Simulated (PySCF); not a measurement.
# C8H6F2: results and run times by method

C8H6F2 (SMILES C#CC1=CCC(F)(F)C=C1) has 16 atoms, and is taken here as neutral and with spin multiplicity 1. An NMR calculation at the PBE0/pcSseg-1 level (200 basis functions) needed 39 s in PySCF, on 1 thread of an Arm Neoverse V1. Every run below took under a minute.

Neighbour distances: C–F 1.38 Å, C–C 1.20 to 1.53 Å, C–H 1.05 to 1.10 Å. NMR calculations with field gradients, computed with PySCF 2.14.0 (with in-house routines). Settings: density fitting. Hardware for each run: 1 thread of an Arm Neoverse V1.
- LC-ωPBE (6-31G, 102 functions): 29 s; mean C shielding 101.2 ppm, mean H shielding 28.26 ppm, HOMO–LUMO gap 9.91 eV
- PBE0 (pcSseg-1, 200 functions; also fields on a grid): 39 s; mean C shielding 77.7 ppm, mean H shielding 26.91 ppm, HOMO–LUMO gap 5.08 eV

No ratio is drawn from the two times, since the runs differ in settings.

Times are wall-clock times, each measured once on a host shared with other jobs, which makes it rough. Results belong to these settings; their convergence is not shown here.
